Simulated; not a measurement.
# C2H2SiZn2 at 2 levels of theory: results, times and hardware

C2H2SiZn2 has 7 atoms, and is taken here as neutral and with spin multiplicity 1. A run at the r²SCAN-D4/def2-SVP level (118 basis functions) needed 2.6 s, on 2 threads of an Arm Neoverse V2.

Neighbour distances include: Zn–Si 2.42 to 2.43 Å, Zn–C 2.02 Å, Si–C 1.97 Å, C–C 1.28 Å. Single points, run with an electronic-structure code. Each one ran with 2 threads of an Arm Neoverse V2.
- r²SCAN-D4 (def2-SVP, 118 functions; no search from other starts): 2.6 s; energy −3924.79976 hartree
- HF (STO-3G, 57 functions): 4.8 s; energy −3875.90000 hartree

No ratio is drawn from the two times, since the runs differ in settings.

The r²SCAN-D4/def2-SVP run was launched with `dft run input.yaml --threads 2 --pin off --max-ram 4350MiB --events-out events.jsonl --progress --plain --runs-dir runs`.

Each time is the wall time of a single run on a shared host, where other jobs can slow it. The program was a development build of December 2026, and later builds may differ in speed. Unless noted, its times include a search for a lower state from other starts. Results belong to these settings; their convergence is not shown here.
